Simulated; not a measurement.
# How long does r²SCAN take for CH2AlGaO?

CH2AlGaO (SMILES [CH][AlH][O][Ga]) has 6 atoms, and is taken here as neutral and with spin multiplicity 3, which need not be its ground state. A run at the r²SCAN-D4/def2-SVP level (88 basis functions) took 2.8 s, on 2 threads of an Arm Neoverse V1. Every run below took under ten seconds.

Neighbour distances include: Ga–O 1.82 Å, Al–O 1.68 Å, Al–C 1.92 Å, Al–H 1.54 Å. Single points, computed with an electronic-structure code. Settings: unrestricted. Each one ran with 2 threads of an Arm Neoverse V1.

| Method | Basis | Energy (hartree) | Wall time | Notes |
| --- | --- | --- | --- | --- |
| r²SCAN-D4 | def2-SVP (88 functions) | −2281.27723 | 2.8 s | no search from other starts |
| HF | STO-3G (39 functions) | −2252.37090 | 6.3 s |  |

No ratio is drawn from the two times, since the runs differ in settings. ⟨S²⟩ of the unrestricted determinant reaches 3.04, against 2.00 for a pure spin state.

The r²SCAN-D4/def2-SVP run was launched with `dft run input.yaml --threads 2 --pin off --max-ram 4350MiB --events-out events.jsonl --progress --plain --runs-dir runs`.

Each time is the wall time of a single run on a host shared with other jobs, which makes it rough. The program was a development build of December 2026, and later builds may differ in speed. Unless noted, its times include a search for a lower state from other starts. The results hold for the settings shown, and need not be converged.
